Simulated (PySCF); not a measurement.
# What PBE and PBE0 cost for C4H3F3O2

C4H3F3O2 (SMILES C=C(C(=O)O)C(F)(F)F) has 12 atoms, and is taken here as neutral and with spin multiplicity 1. An NMR calculation at the PBE0/pcSseg-1 level (168 basis functions) finished in 6.7 s in PySCF, on 1 thread of an AMD EPYC 9R45 (Zen 5). Every run below took under a minute.

Neighbour distances include: C–F 1.34 Å, C–O 1.20 to 1.34 Å, C–C 1.33 to 1.51 Å, O–H 0.97 Å. NMR calculations, run with PySCF 2.14.0 (with in-house routines). Settings: pcSseg-1 (168 functions); density fitting. Each one ran with 1 thread of an AMD EPYC 9R45 (Zen 5).
- PBE: 16 s; mean C shielding 39.2 ppm, mean H shielding 25.07 ppm, HOMO–LUMO gap 3.90 eV
- PBE0: 6.7 s; mean C shielding 42.9 ppm, mean H shielding 24.91 ppm, HOMO–LUMO gap 6.58 eV

No cost ratio is given, since the runs differ in settings.

Each time is the wall time of a single run on a host shared with other jobs, which makes it rough. Results belong to these settings; their convergence is not shown here.
